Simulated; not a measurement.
# How long does CCSD(T) take for C6H3NOS?

C6H3NOS (SMILES N#Cc1ccsc1C=O) has 12 atoms, and is taken here as neutral and with spin multiplicity 1. A run at the CCSD(T)/def2-SVP level (145 basis functions) finished in 88 s, on 2 threads of an Intel Xeon at 2.5 GHz (Skylake/Cascade Lake). Every run below took under five minutes.

Neighbour distances include: C–S 1.73 to 1.74 Å, C–O 1.22 Å, C–N 1.17 Å, C–C 1.38 to 1.47 Å. Single points, computed with an electronic-structure code. Each one ran with 2 threads of an Intel Xeon at 2.5 GHz (Skylake/Cascade Lake).
- MP2 (def2-TZVPP, 332 functions; 13 frozen orbitals): 53 s; energy −757.42315 hartree, correlation energy −1.52112 hartree
- CCSD(T) (def2-SVP, 145 functions; 13 frozen orbitals): 88 s; energy −756.67834 hartree, correlation energy −1.32662 hartree

No cost ratio is given, since the runs differ in settings.

Another geometry was used too. Neighbour distances include: C–S 1.71 to 1.73 Å, C–O 1.20 Å, C–N 1.15 Å, C–C 1.36 to 1.45 Å. Single point, run with an electronic-structure code. Settings: def2-SVP (145 functions); no search from other starts. r²SCAN-D4 took 7.5 s on 2 threads of an Intel Xeon at 2.5 GHz (Skylake/Cascade Lake). Result: energy −757.95625 hartree, HOMO–LUMO gap 3.06 eV.

The CCSD(T)/def2-SVP run was launched with `dft run input.yaml --threads 2 --pin off --max-ram 5220MiB --events-out events.jsonl --progress --plain --runs-dir runs`.

Each time is the wall time of a single run on a shared host, where other jobs can slow it. The program was a development build of December 2026, and later builds may differ in speed. Unless noted, its times include a search for a lower state from other starts. Results belong to these settings; their convergence is not shown here.
